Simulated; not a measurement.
# Timings for CaIn2: PBE and r²SCAN

The system is a crystal of composition CaIn2. A run at the r²SCAN level (6 atoms, 8×8×8 k mesh) took 33 s, on 4 threads of an Arm Neoverse V1. Every run below took under a minute.

Cell: 6 atoms, space group Fd-3m, edges of 6.181 Å, angles of 60°, 27.83 Å³ per atom. Single points with forces and stress, run with an electronic-structure code. Settings: no spin polarisation. Each run used 4 threads of an Arm Neoverse V1.
- PBE (plane waves to 420 eV with PAW; 4×4×4 mesh): 1.5 s; no gap, pressure 0.0 GPa
- r²SCAN (plane waves to 500 eV with PAW; 8×8×8 mesh; also bands on a path, DOS, Bader charges and populations): 33 s; no gap, pressure −1.4 GPa

No ratio is drawn from the two times, since the runs differ in settings.

The r²SCAN run was launched with `dft run input.yaml --threads 4 --pin off --max-ram 8192MiB --backend cpu --events-out ev --progress --plain --runs-dir out`.

Times are wall-clock times, each measured once on a shared host, where other jobs can slow it. The times of the program are those of a development build of December 2026. Results belong to these settings; their convergence is not shown here.
